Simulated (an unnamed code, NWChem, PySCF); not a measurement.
# The cost of calculations on C4H4N2

C4H4N2 (SMILES c1ccnnc1) has 10 atoms, and is taken here as neutral and with spin multiplicity 3, which need not be its ground state. A run at the CCSD(T)/def2-SVP level (104 basis functions) finished in 5.3 min in the unnamed code, on 1 thread of an Arm Neoverse V2.

Neighbour distances: N–N 1.32 Å, C–N 1.33 Å, C–C 1.38 to 1.39 Å, C–H 1.08 to 1.09 Å. Single points, computed with the unnamed code. Settings: def2-SVP (104 functions); unrestricted. Each one ran with 1 thread of an Arm Neoverse V2.

| Method | Energy (hartree) | Correlation energy (hartree) | Wall time | Notes |
| --- | --- | --- | --- | --- |
| BLYP | −263.90099 | – | 24 s |  |
| PBE | −263.67769 | – | 23 s |  |
| r²SCAN | −263.84068 | – | 40 s |  |
| HF | −262.35005 | – | 32 s |  |
| B3LYP | −263.98832 | – | 24 s |  |
| PBE0 | −263.68324 | – | 25 s |  |
| ωB97M-V | −263.87910 | – | 3.1 min |  |
| MP2 | −263.12349 | −0.77344 | 35 s | 6 frozen orbitals |
| CCSD(T) | −263.22893 | −0.87888 | 5.3 min | 6 frozen orbitals |

No ratio to PBE is drawn for the higher levels, because of different settings or searches for a lower state. ⟨S²⟩ of the unrestricted determinant reaches 2.33, against 2.00 for a pure spin state. MP2 gives 88 % of the correlation energy of CCSD(T). The T1 diagnostic reaches 0.057, so coupled cluster is less dependable here than usual.

Another geometry was used too. Neighbour distances: N–N 1.30 Å, C–N 1.32 Å, C–C 1.38 to 1.39 Å, C–H 1.08 Å. Single points, run with PySCF 2.14.0. Settings: def2-SVP (104 functions); unrestricted.

| Method | Energy (hartree) | Dipole (D) | Hardware | Notes |
| --- | --- | --- | --- | --- |
| PBE | −263.67879 | 1.35 | 1 thread, Arm Neoverse V1 |  |
| r²SCAN | −263.84224 | 1.44 | 1 thread, Arm Neoverse V1 |  |
| B3LYP | −263.98989 | 1.38 | 1 thread, Arm Neoverse V1 |  |
| B2PLYP | −263.70795 | – | 1 thread, Arm Neoverse V2 | 6 frozen orbitals |

Neighbour distances: N–N 1.32 Å, C–N 1.33 Å, C–C 1.38 to 1.39 Å, C–H 1.08 to 1.09 Å. Single points, computed with NWChem 7.3.0. Settings: def2-SVP (104 functions); unrestricted. Hardware for each run: 1 thread of an AMD EPYC 7B13 (Zen 3).

| Method | Energy (hartree) | Correlation energy (hartree) | Dipole (D) | Notes |
| --- | --- | --- | --- | --- |
| PBE | −263.67769 | – | 1.46 |  |
| B3LYP | −263.98832 | – | – |  |
| MP2 | −263.12349 | −0.77344 | – | 6 frozen orbitals |

⟨S²⟩ of the unrestricted determinant reaches 2.33, against 2.00 for a pure spin state.

The CCSD(T) run was launched with `dft run run.yaml --threads 1 --pin off --max-ram 3480MiB --events-out events.jsonl --progress --plain --runs-dir runs`.

Each time is the wall time of a single run on a shared host, where other jobs can slow it. The unnamed code was a development build of December 2026, and later builds may differ in speed. Unless noted, its times include a search for a lower state from other starts. The results hold for the settings shown, and need not be converged.
